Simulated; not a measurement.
Timings for C3H8Si2: HF and r²SCAN

C3H8Si2 (SMILES [SiH3]C1C=C[SiH2]1) has 13 atoms, and is taken here as neutral and with spin multiplicity 1. A run at the r²SCAN-D4/def2-SVP level (118 basis functions) took 2.2 s, on 2 threads of an Intel Xeon.

Neighbour distances: Si–C 1.88 to 1.94 Å, C–C 1.34 to 1.50 Å, Si–H 1.46 to 1.47 Å, C–H 1.08 to 1.09 Å. Single points, run with an electronic-structure code. Each run used 2 threads of an Intel Xeon.

Method     Basis                     Energy (hartree)  Wall time  Notes
r²SCAN-D4  def2-SVP (118 functions)  −697.66497        2.2 s      no search from other starts
HF         STO-3G (41 functions)     −688.03295        0.33 s

No ratio is drawn from the two times, since the runs differ in settings.

The r²SCAN-D4/def2-SVP run was launched with:
    dft run input.yaml --threads 2 --pin off --max-ram 4350MiB --events-out events.jsonl --progress --plain --runs-dir runs

Each time is the wall time of a single run on a shared host, where other jobs can slow it. The times of the program are those of a development build of December 2026. Unless noted, its times include a search for a lower state from other starts. The results hold for the settings shown, and need not be converged.
